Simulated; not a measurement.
Timings for C3H7BGeN2: HF and r²SCAN

C3H7BGeN2 (SMILES Bc1cc[n]([GeH3])n1) has 14 atoms, and is taken here as neutral and with spin multiplicity 1. A run at the r²SCAN-D4/def2-SVP level (151 basis functions) finished in 3.9 s, on 2 threads of an Arm Neoverse V1.

Neighbour distances include: Ge–N 1.84 Å, N–N 1.33 Å, C–N 1.34 to 1.36 Å, C–C 1.37 to 1.42 Å. Single points, computed with an electronic-structure code. Hardware for each run: 2 threads of an Arm Neoverse V1.

Method     Basis                     Energy (hartree)  HOMO–LUMO gap (eV)  Wall time  Notes
r²SCAN-D4  def2-SVP (151 functions)  −2329.24421       4.28                3.9 s      no search from other starts
HF         STO-3G (55 functions)     −2299.90334       –                   0.44 s

No ratio is drawn from the two times, since the runs differ in settings.

The r²SCAN-D4/def2-SVP run was launched with:
    dft run input.yaml --threads 2 --pin off --max-ram 5220MiB --events-out events.jsonl --progress --plain --runs-dir runs

Times are wall-clock times, each measured once on a shared host, where other jobs can slow it. The program was a development build of December 2026, and later builds may differ in speed. Unless noted, its times include a search for a lower state from other starts. The results hold for the settings shown, and need not be converged.
